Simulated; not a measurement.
# What HF and r²SCAN cost for AlSi3H2

AlSi3H2 (SMILES [Si]#[Si][Al+][SiH2-]) has 6 atoms, and is taken here as neutral and with spin multiplicity 2. A run at the r²SCAN-D4/def2-SVP level (82 basis functions) took 14 s, on 1 thread of an Arm Neoverse N1. Every run below took under a minute.

Neighbour distances: Si–Si 2.18 Å, Al–Si 2.34 to 2.40 Å, Si–H 1.57 Å. Single points, run with an electronic-structure code. Settings: unrestricted. Hardware for each run: 1 thread of an Arm Neoverse N1.
- r²SCAN-D4 (def2-SVP, 82 functions; no search from other starts): 14 s; energy −1111.49554 hartree
- HF (STO-3G, 38 functions): 6.0 s; energy −1096.73027 hartree

No cost ratio is given, since the runs differ in settings. ⟨S²⟩ of the unrestricted determinant reaches 1.55, against 0.75 for a pure spin state.

The r²SCAN-D4/def2-SVP run was launched with `dft run input.yaml --threads 1 --pin off --max-ram 2610MiB --events-out events.jsonl --progress --plain --runs-dir runs`.

Times are wall-clock times, each measured once on a host shared with other jobs, which makes it rough. The times of the program are those of a development build of December 2026. Unless noted, its times include a search for a lower state from other starts. Results belong to these settings; their convergence is not shown here.
